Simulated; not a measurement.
C4H5F3Ge: results and run times by method

C4H5F3Ge (SMILES C#C[CH2][GeH2][C](F)(F)F) has 13 atoms, and is taken here as neutral and with spin multiplicity 1. A run at the r²SCAN-D4/def2-SVP level (155 basis functions) took 2.2 s, on 4 threads of an Arm Neoverse V1. Every run below took under ten seconds.

Neighbour distances include: Ge–C 1.99 to 2.01 Å, C–F 1.34 to 1.35 Å, C–C 1.20 to 1.44 Å, Ge–H 1.50 Å. Single points, computed with an electronic-structure code. Each one ran with 4 threads of an Arm Neoverse V1.

Method     Basis                     Energy (hartree)  Wall time  Notes
r²SCAN-D4  def2-SVP (155 functions)  −2531.06282       2.2 s      no search from other starts
HF         STO-3G (58 functions)     −2498.34736       0.30 s

No ratio is drawn from the two times, since the runs differ in settings.

The r²SCAN-D4/def2-SVP run was launched with:
    dft run input.yaml --threads 4 --pin off --max-ram 7830MiB --events-out events.jsonl --progress --plain --runs-dir runs

Times are wall-clock times, each measured once on a host shared with other jobs, which makes it rough. The program was a development build of December 2026, and later builds may differ in speed. Unless noted, its times include a search for a lower state from other starts. Results belong to these settings; their convergence is not shown here.
